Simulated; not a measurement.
# SrAu2Si2 at 3 levels of theory: results, times and hardware

The system is a crystal of composition SrAu2Si2. A run at the r²SCAN level (5 atoms, 12×12×12 k mesh) needed 4.3 min, on 1 thread of an Arm Neoverse V2. Every run below took under five minutes.

Cell: 5 atoms, space group I4/mmm, edges of 5.982 Å, angles of 136.2°, 136.2° and 63.7°, 20.26 Å³ per atom. Single points with forces, stress, bands on a path, DOS, Bader charges and populations, run with an electronic-structure code. Settings: a 12×12×12 k mesh; no spin polarisation. Each run used 1 thread of an Arm Neoverse V2.

| Method | Basis | Gap (eV) | Pressure (GPa) | Largest force (eV/Å) | Wall time | Notes |
| --- | --- | --- | --- | --- | --- | --- |
| LDA | PAW, 420 eV | none | −6.4 | 0.311 | 2.7 min | also fields on a grid |
| PBE | PAW, 420 eV | none | 0.0 | 0.000 | 2.5 min |  |
| r²SCAN | PAW, 500 eV | none | −1.8 | 0.040 | 4.3 min | also fields on a grid |

No ratio to PBE is drawn for r²SCAN, since the runs differ in settings.

The r²SCAN run was launched with `dft run input.yaml --threads 1 --pin off --max-ram 2560MiB --backend cpu --events-out ev --progress --plain --runs-dir out`.

Times are wall-clock times, each measured once on a shared host, where other jobs can slow it. The times of the program are those of a development build of December 2026. The results hold for the settings shown, and need not be converged.
